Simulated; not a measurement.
# AlBSiNH5: results and run times by method

AlBSiNH5 has 9 atoms, and is taken here as neutral and with spin multiplicity 1. A run at the CCSD(T)/def2-TZVPP level (216 basis functions) finished in 57 s, on 2 threads of an Arm Neoverse V2. Every run below took under a minute.

Neighbour distances include: Al–Si 2.47 Å, Al–N 1.83 Å, B–Si 1.98 Å, Al–B 2.16 Å. No bond of normal length joins AlBSiNH3 and H2, which come within 2.68 Å. Single points, computed with an electronic-structure code. Settings: def2-TZVPP (216 functions). Each run used 2 threads of an Arm Neoverse V2.
- PBE-D4: 2.4 s; energy −614.14034 hartree
- r²SCAN-D4: 4.9 s; energy −614.43223 hartree
- B3LYP-D4: 2.9 s; energy −614.59560 hartree
- PBE0-D4: 3.0 s; energy −614.19525 hartree, HOMO–LUMO gap 5.41 eV
- ωB97M-V: 10 s; energy −614.45275 hartree
- CCSD(T) (12 frozen orbitals): 57 s; energy −613.47059 hartree, correlation energy −0.58069 hartree

At the same numerical settings on the same kind of machine, r²SCAN-D4 took about 2.1 times as long as PBE-D4, ωB97M-V about 4.2 times and CCSD(T) about 24 times.

The CCSD(T) run was launched with `dft run in.yaml --threads 2 --pin off --events-out ev --progress --plain --max-ram 4352MiB`.

Times are wall-clock times, each measured once on a shared host, where other jobs can slow it. The times of the program are those of a development build of December 2026. Unless noted, its times include a search for a lower state from other starts. The results hold for the settings shown, and need not be converged.
